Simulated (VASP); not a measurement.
# The cost of calculations on Be

The system is a crystal of composition Be. A run at the r²SCAN level (2 atoms, 12×12×16 k mesh) needed 92 s in VASP, with 1 MPI rank on an Intel Xeon Platinum 8488C (Sapphire Rapids). Every run below took under five minutes.

Starting cell: 2 atoms, space group Immm, edges of 2.908 Å, angles of 120.9°, 104.1° and 104.1°, 9.18 Å³ per atom. Relaxation of cell and atoms, run with VASP 6.6.1. Settings: plane waves to 600 eV with PAW (Be); an 8×8×8 k mesh; no spin polarisation. PBE took 1.9 min with 1 MPI rank on an Intel Xeon Platinum 8259CL (Cascade Lake). Result: relaxed volume 9.66 Å³/atom, no gap.

Another cell: 2 atoms, space group P6/mmm, edges of 4.717, 4.717 and 2.636 Å, angles of 90°, 90° and 120°, 25.39 Å³ per atom. Single point with forces and stress, run with VASP 6.6.1. Settings: plane waves to 520 eV with PAW (Be); a 12×12×16 k mesh; no spin polarisation. r²SCAN took 92 s with 1 MPI rank on an Intel Xeon Platinum 8488C (Sapphire Rapids). Result: no gap, pressure −12.9 GPa.

The time of r²SCAN includes a first step with PBE, which took 16 s.

Each step of the r²SCAN run was launched with `mpirun -np 1 vasp_std > vasp.out`.

Each time is the wall time of a single run on a host shared with other jobs, which makes it rough. The results hold for the settings shown, and need not be converged.
